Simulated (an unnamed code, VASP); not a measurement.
How long does r²SCAN take for PtAgBr5?

The system is a crystal of composition PtAgBr5. A relaxation of cell and atoms at the r²SCAN+rVV10 level (7 atoms, 6×6×4 k mesh) needed 1.9 h in VASP, with 1 MPI rank on an AMD EPYC (Zen 5).

Starting cell: 7 atoms, space group P4/mmm, edges of 4.353, 4.353 and 9.070 Å, angles of 90°, 24.55 Å³ per atom. Relaxation of cell and atoms, computed with VASP 6.6.1. Settings: plane waves to 550 eV with PAW (Ag, Br, Pt); a 6×6×4 k mesh; no spin polarisation. r²SCAN+rVV10 took 1.9 h with 1 MPI rank on an AMD EPYC (Zen 5). Result: relaxed volume 25.18 Å³/atom, no gap.

The time of r²SCAN+rVV10 includes a first relaxation with PBE, which took 25 min.

Starting cell: 7 atoms, space group P1, edges of 4.345, 4.363 and 8.958 Å, angles of 90.1°, 90.3° and 91.4°, 24.25 Å³ per atom. Relaxation of cell and atoms, run with the unnamed code. Settings: plane waves to 420 eV with PAW; a 4×4×2 k mesh; no spin polarisation; PBEsol. Result: relaxed volume 25.20 Å³/atom, gap 0.27 eV.

Each step of the r²SCAN+rVV10 run was launched with:
    mpirun -np 1 vasp_std > vasp.out

Each time is the wall time of a single run on a shared host, where other jobs can slow it. The unnamed code was a development build of December 2026. Gaps are read on the k mesh, which can miss the band edges. Results belong to these settings; their convergence is not shown here.
